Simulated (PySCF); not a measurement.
# What SVWN5 and MP2 cost for C5H7

C5H7 (SMILES CCc1c[cH+]1) has 12 atoms, and is taken here with a charge of +1 and with spin multiplicity 1. A run at the MP2/def2-TZVP level (197 basis functions) took 4.5 min in PySCF, on 1 thread of an Intel Xeon at 2.7 GHz. Every run below took under five minutes.

Neighbour distances: C–C 1.36 to 1.55 Å, C–H 1.07 to 1.09 Å. Single points, run with PySCF 2.14.0. Hardware for each run: 1 thread of an Intel Xeon at 2.7 GHz.

| Method | Basis | Energy (hartree) | Correlation energy (hartree) | HOMO–LUMO gap (eV) | Wall time | Notes |
| --- | --- | --- | --- | --- | --- | --- |
| SVWN5 | def2-SVPD (156 functions) | −192.42075 | – | 4.89 | 52 s | also forces |
| HF | def2-SVP (105 functions) | −192.95537 | – | 15.73 | 11 s | also forces |
| B3LYP | 6-31G* (89 functions) | −194.39279 | – | 7.47 | 48 s | Cartesian functions; also forces |
| M06-2X | def2-SVP (105 functions) | −194.14481 | – | 10.08 | 65 s | also forces |
| PBE0 | def2-SVP (105 functions) | −194.00759 | – | 7.74 | 40 s | also forces |
| B2PLYP | def2-TZVP (197 functions) | −194.26830 | – | – | 2.2 min | 5 frozen orbitals |
| MP2 | def2-TZVP (197 functions) | −193.92264 | −0.75331 | – | 4.5 min | 5 frozen orbitals; also forces |

With matching settings and hardware, PBE0/def2-SVP took about 3.8 times as long as HF/def2-SVP. No ratio to HF/def2-SVP is drawn for B3LYP/6-31G*, B2PLYP/def2-TZVP or MP2/def2-TZVP, since the runs differ in settings.

The MP2/def2-TZVP run was launched with `OMP_NUM_THREADS=1 python job.py`.

Each time is the wall time of a single run on a host shared with other jobs, which makes it rough. The results hold for the settings shown, and need not be converged.
